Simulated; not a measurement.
PtGe at 2 levels of theory: results, times and hardware

The system is a crystal of composition PtGe. A run at the r²SCAN level (2 atoms, 14×14×14 k mesh) finished in 2.5 s, on 1 thread of an AMD EPYC 9R45 (Zen 5). Every run below took under a minute.

Cell: 2 atoms, space group Fm-3m, edges of 3.686 Å, angles of 60°, 17.70 Å³ per atom. Single points with forces and stress, run with an electronic-structure code. Settings: no spin polarisation.

Method  Basis        k mesh    Gap (eV)  Pressure (GPa)  Wall time  Hardware                                                Notes
PBE     PAW, 420 eV  18×18×18  none      0.0             55 s       1 thread, Intel Xeon at 2.5 GHz (Skylake/Cascade Lake)  also bands on a path, DOS, Bader charges and populations
r²SCAN  PAW, 500 eV  14×14×14  none      −4.0            2.5 s      1 thread, AMD EPYC 9R45 (Zen 5)

No ratio is drawn from the two times, since the runs differ in hardware and settings.

The r²SCAN run was launched with:
    dft run input.yaml --threads 1 --pin off --max-ram 2560MiB --backend cpu --events-out ev --progress --plain --runs-dir out

Times are wall-clock times, each measured once on a host shared with other jobs, which makes it rough. The program was a development build of December 2026, and later builds may differ in speed. The results hold for the settings shown, and need not be converged.
